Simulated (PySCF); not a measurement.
# C6H13O3: results and run times by method

C6H13O3 (SMILES CCC(C)(C)OC([O-])O) has 22 atoms, and is taken here with a charge of −1 and with spin multiplicity 1. An NMR calculation at the PBE0/pcSseg-1 level (218 basis functions) took 53 s in PySCF, on 1 thread of an Intel Xeon Platinum 8259CL (Cascade Lake). Every run below took under a minute.

Neighbour distances: C–O 1.28 to 1.49 Å, C–C 1.52 to 1.54 Å, O–H 0.97 Å, C–H 1.10 to 1.12 Å. NMR calculation, computed with PySCF 2.14.0 (with in-house routines). Settings: pcSseg-1 (218 functions); density fitting. PBE0 took 53 s on 1 thread of an Intel Xeon Platinum 8259CL (Cascade Lake). Result: mean C shielding 134.8 ppm, mean H shielding 29.66 ppm, HOMO–LUMO gap 6.04 eV.

The geometry is the same as above. Single point, run with PySCF 2.14.0 (with in-house routines). Settings: 6-311+G** (276 functions); density fitting. CAM-B3LYP took 44 s on 1 thread of an Intel Xeon Platinum 8259CL (Cascade Lake). Result: energy −462.10224 hartree, HOMO–LUMO gap 6.56 eV.

Each time is the wall time of a single run on a host shared with other jobs, which makes it rough. The results hold for the settings shown, and need not be converged.
